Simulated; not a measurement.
# What PBE and r²SCAN cost for K3Au

The system is a crystal of composition K3Au. A relaxation of cell and atoms at the r²SCAN level (4 atoms, 10×10×10 k mesh) finished in 1.8 min, on 1 thread of an Intel Xeon Platinum 8259CL (Cascade Lake). Every run below took under five minutes.

Starting cell: 4 atoms, space group Fm-3m, edges of 5.667 Å, angles of 60°, 32.18 Å³ per atom. Relaxation of cell and atoms, computed with an electronic-structure code. Further output: fields on a grid. Settings: plane waves to 500 eV with PAW; a 10×10×10 k mesh; no spin polarisation. r²SCAN took 1.8 min on 1 thread of an Intel Xeon Platinum 8259CL (Cascade Lake). Result: relaxed volume 38.90 Å³/atom, no gap.

Starting cell: 4 atoms, space group Fm-3m, edges of 5.703 Å, angles of 60°, 32.80 Å³ per atom. Relaxation of cell and atoms, run with an electronic-structure code. Settings: plane waves to 420 eV with PAW; a 10×10×10 k mesh; no spin polarisation. PBE took 51 s on 1 thread of an Arm Neoverse V2. Result: relaxed volume 41.28 Å³/atom, no gap.

The r²SCAN run was launched with `dft run input.yaml --threads 1 --pin off --max-ram 2560MiB --backend cpu --events-out ev --progress --plain --runs-dir out`.

Each time is the wall time of a single run on a shared host, where other jobs can slow it. The times of the program are those of a development build of December 2026. Results belong to these settings; their convergence is not shown here.
